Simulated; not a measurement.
# CH3F3NNb: results and run times by method

CH3F3NNb (SMILES C[N]=[Nb]([F])([F])[F]) has 9 atoms, and is taken here as neutral and with spin multiplicity 1. A run at the CCSD(T)/def2-TZVPP level (253 basis functions) finished in 10 min, on 4 threads of an Intel Xeon at 2.5 GHz.

Neighbour distances: Nb–F 1.87 Å, Nb–N 1.73 Å, C–N 1.42 Å, C–H 1.09 Å. Single points, computed with an electronic-structure code. Settings: core potential. Hardware for each run: 4 threads of an Intel Xeon at 2.5 GHz.

| Method | Basis | Energy (hartree) | Correlation energy (hartree) | HOMO–LUMO gap (eV) | Dipole (D) | Wall time | Notes |
| --- | --- | --- | --- | --- | --- | --- | --- |
| BLYP-D4 | def2-TZVPP (253 functions) | −451.55152 | – | 4.47 | – | 6.5 s |  |
| revPBE-D4 | def2-TZVPP (253 functions) | −451.54618 | – | 4.56 | – | 6.5 s |  |
| B97M-V | def2-TZVPP (253 functions) | −451.49140 | – | 4.94 | – | 17 s |  |
| r²SCAN-D4 | def2-TZVPP (253 functions) | −451.46457 | – | 4.91 | 1.81 | 11 s | also forces |
| CAM-B3LYP-D4 | def2-TZVPP (253 functions) | −451.44637 | – | 9.24 | – | 9.1 s |  |
| HSE06-D4 | def2-TZVPP (253 functions) | −451.17177 | – | 5.98 | – | 8.1 s |  |
| PBE0-D4 | def2-TZVPP (253 functions) | −451.18976 | – | 6.77 | – | 7.0 s |  |
| PBE-QIDH | def2-TZVPP (253 functions) | −451.07688 | – | – | – | 17 s | 5 frozen orbitals |
| MP2 | def2-QZVPP (456 functions) | −450.91681 | −1.75284 | – | – | 44 s | 5 frozen orbitals |
| RPA@PBE | def2-TZVPP (253 functions) | −451.41175 | −2.37420 | – | – | 17 s | 5 frozen orbitals |
| CCSD(T) | def2-TZVPP (253 functions) | −450.79314 | −1.65161 | – | – | 10 min | 5 frozen orbitals |

At the same numerical settings on the same kind of machine, PBE-QIDH/def2-TZVPP took about 2.5 times as long as BLYP-D4/def2-TZVPP, RPA@PBE/def2-TZVPP about 2.6 times and CCSD(T)/def2-TZVPP about 91 times. No ratio to BLYP-D4/def2-TZVPP is drawn for r²SCAN-D4/def2-TZVPP or MP2/def2-QZVPP, since the runs differ in settings.

The CCSD(T)/def2-TZVPP run was launched with `dft run in.yaml --threads 4 --pin off --events-out ev --progress --plain --max-ram 10444MiB`.

Times are wall-clock times, each measured once on a host shared with other jobs, which makes it rough. The times of the program are those of a development build of December 2026. Unless noted, its times include a search for a lower state from other starts. Results belong to these settings; their convergence is not shown here.
